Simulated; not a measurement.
# Timings for CH5ClGeS: LDA, CCSD(T) and more

CH5ClGeS (SMILES [CH3][GeH]([SH])[Cl]) has 9 atoms, and is taken here as neutral and with spin multiplicity 1. A run at the CCSD(T)/def2-TZVPP level (233 basis functions) took 2.6 s, on one NVIDIA H100 GPU and 2 threads of an AMD EPYC 7R13 (Zen 3). Every run below took under a minute.

Neighbour distances include: Ge–Cl 2.17 Å, Ge–S 2.21 Å, Ge–C 1.94 Å, Ge–H 1.53 Å. Single points, run with an electronic-structure code.

| Method | Basis | Energy (hartree) | Correlation energy (hartree) | HOMO–LUMO gap (eV) | Dipole (D) | Wall time | Hardware | Notes |
| --- | --- | --- | --- | --- | --- | --- | --- | --- |
| LDA | def2-TZVPP (233 functions) | −2970.21789 | – | 5.03 | – | 1.7 s | 2 threads, AMD EPYC 7R13 (Zen 3) |  |
| BLYP-D4 | def2-TZVPP (233 functions) | −2976.66900 | – | 5.06 | – | 3.3 s | 2 threads, AMD EPYC 7R13 (Zen 3) |  |
| B97M-V | def2-TZVPP (233 functions) | −2976.03012 | – | 5.87 | – | 11 s | 2 threads, AMD EPYC 7R13 (Zen 3) |  |
| r²SCAN-D4 | def2-TZVPP (233 functions) | −2976.54628 | – | 5.73 | 2.48 | 6.0 s | 2 threads, AMD EPYC 7R13 (Zen 3) | also forces |
| CAM-B3LYP-D4 | def2-TZVPP (233 functions) | −2976.76028 | – | 9.74 | – | 6.0 s | 2 threads, AMD EPYC 7R13 (Zen 3) |  |
| HSE06-D4 | def2-TZVPP (233 functions) | −2976.02256 | – | 6.61 | – | 6.0 s | 2 threads, AMD EPYC 7R13 (Zen 3) |  |
| PBE0-D4 | def2-TZVPP (233 functions) | −2976.04020 | – | 7.38 | – | 4.9 s | 2 threads, AMD EPYC 7R13 (Zen 3) |  |
| B2PLYP | def2-TZVPP (233 functions) | −2975.96876 | – | – | – | 8.0 s | 2 threads, AMD EPYC 7R13 (Zen 3) | 20 frozen orbitals |
| MP2 | def2-QZVPP (436 functions) | −2974.48397 | −1.11146 | – | – | 3.7 s | 1 × NVIDIA H100 + 2 threads, AMD EPYC 7R13 (Zen 3) | 20 frozen orbitals |
| RPA@PBE | def2-TZVPP (233 functions) | −2974.56245 | −1.32031 | – | – | 6.0 s | 2 threads, AMD EPYC 7R13 (Zen 3) | 20 frozen orbitals |
| CCSD(T) | def2-TZVPP (233 functions) | −2974.18950 | −0.88472 | – | – | 2.6 s | 1 × NVIDIA H100 + 2 threads, AMD EPYC 7R13 (Zen 3) | 20 frozen orbitals |

With matching settings and hardware, PBE0-D4/def2-TZVPP took about 2.9 times as long as LDA/def2-TZVPP, B2PLYP/def2-TZVPP about 4.7 times and RPA@PBE/def2-TZVPP about 3.5 times. No ratio to LDA/def2-TZVPP is drawn for some of the others, because of different hardware or settings or possibly different loads on the hosts.

The CCSD(T)/def2-TZVPP run was launched with `dft run in.yaml --threads 2 --pin off --events-out ev --progress --plain --max-ram 22528MiB --backend cuda --devices 0, --max-vram 18GiB`.

Times are wall-clock times, each measured once on a shared host, where other jobs can slow it. Other jobs may have used the GPU too. The times of the program are those of a development build of December 2026. Unless noted, its times include a search for a lower state from other starts. Results belong to these settings; their convergence is not shown here.
